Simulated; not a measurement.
# Timings for C3H8GeO3: HF and r²SCAN

C3H8GeO3 (SMILES COC1C[O][GeH2][O]1) has 15 atoms, and is taken here as neutral and with spin multiplicity 1. A run at the r²SCAN-D4/def2-SVP level (156 basis functions) finished in 2.6 s, on 4 threads of an Arm Neoverse V1. Every run below took under ten seconds.

Neighbour distances include: Ge–O 1.77 to 1.79 Å, C–O 1.39 to 1.41 Å, C–C 1.54 Å, Ge–H 1.50 Å. Single points, computed with an electronic-structure code. Each one ran with 4 threads of an Arm Neoverse V1.

| Method | Basis | Energy (hartree) | Wall time | Notes |
| --- | --- | --- | --- | --- |
| r²SCAN-D4 | def2-SVP (156 functions) | −2421.10816 | 2.6 s | no search from other starts |
| HF | STO-3G (56 functions) | −2390.21823 | 0.30 s |  |

No cost ratio is given, since the runs differ in settings.

The r²SCAN-D4/def2-SVP run was launched with `dft run input.yaml --threads 4 --pin off --max-ram 7830MiB --events-out events.jsonl --progress --plain --runs-dir runs`.

Each time is the wall time of a single run on a shared host, where other jobs can slow it. The program was a development build of December 2026, and later builds may differ in speed. Unless noted, its times include a search for a lower state from other starts. The results hold for the settings shown, and need not be converged.
